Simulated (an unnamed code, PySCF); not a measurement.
HfHOCl3 at 2 levels of theory: results, times and hardware

HfHOCl3 has 6 atoms, and is taken here as neutral and with spin multiplicity 1. A run at the ωB97M-V/def2-TZVPP level (227 basis functions) took 44 s in PySCF, on 2 threads of an Intel Xeon 6975P-C (Granite Rapids).

Neighbour distances: Hf–Cl 2.24 to 2.25 Å, Hf–O 1.83 Å, Hf–H 2.54 Å, O–H 0.96 Å. Single point, run with PySCF 2.14.0. Settings: def2-TZVPP (227 functions); density fitting; core potential. ωB97M-V took 44 s on 2 threads of an Intel Xeon 6975P-C (Granite Rapids). Result: energy −1504.66344 hartree, HOMO–LUMO gap 12.20 eV, dipole 2.40 D.

Neighbour distances at the start: Hf–Cl 2.01 to 2.84 Å, Hf–O 1.92 Å, Hf–H 2.32 Å, O–H 0.94 Å. Geometry optimisation, computed with the unnamed code. Settings: def2-SVP (105 functions); core potential; PBE-D4. Result: energy −1503.65266 hartree, dipole 2.97 D.

The ωB97M-V/def2-TZVPP run was launched with:
    python input.py

Each time is the wall time of a single run on a host shared with other jobs, which makes it rough. Results belong to these settings; their convergence is not shown here.
